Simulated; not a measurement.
# Si3H5 at 3 levels of theory: results, times and hardware

Si3H5 (SMILES [SiH2]=[Si][SiH3]) has 8 atoms, and is taken here as neutral and with spin multiplicity 2. A run at the CCSD(T)/def2-SVP level (79 basis functions) took 13 s, on 1 thread of an Intel Xeon Platinum 8259CL (Cascade Lake). Every run below took under a minute.

Neighbour distances: Si–Si 2.24 to 2.38 Å, Si–H 1.50 Å. Single points, computed with an electronic-structure code. Settings: unrestricted. Each run used 1 thread of an Intel Xeon Platinum 8259CL (Cascade Lake).
- MP2 (def2-TZVPP, 196 functions; 15 frozen orbitals): 23 s; energy −869.97772 hartree, correlation energy −0.32931 hartree
- CCSD(T) (def2-SVP, 79 functions; 15 frozen orbitals): 13 s; energy −869.68217 hartree, correlation energy −0.33963 hartree

No ratio is drawn from the two times, since the runs differ in settings. ⟨S²⟩ of the unrestricted determinant reaches 1.08, against 0.75 for a pure spin state. The T1 diagnostic reaches 0.045, so coupled cluster is less dependable here than usual.

Another geometry was used too. Neighbour distances: Si–Si 2.22 to 2.32 Å, Si–H 1.47 to 1.48 Å. Single point, run with an electronic-structure code. Settings: def2-SVP (79 functions); unrestricted; no search from other starts. r²SCAN-D4 took 5.7 s on 1 thread of an Intel Xeon Platinum 8259CL (Cascade Lake). Result: energy −871.02115 hartree.

The CCSD(T)/def2-SVP run was launched with `dft run input.yaml --threads 1 --pin off --max-ram 2610MiB --events-out events.jsonl --progress --plain --runs-dir runs`.

Times are wall-clock times, each measured once on a shared host, where other jobs can slow it. The program was a development build of December 2026, and later builds may differ in speed. Unless noted, its times include a search for a lower state from other starts. The results hold for the settings shown, and need not be converged.
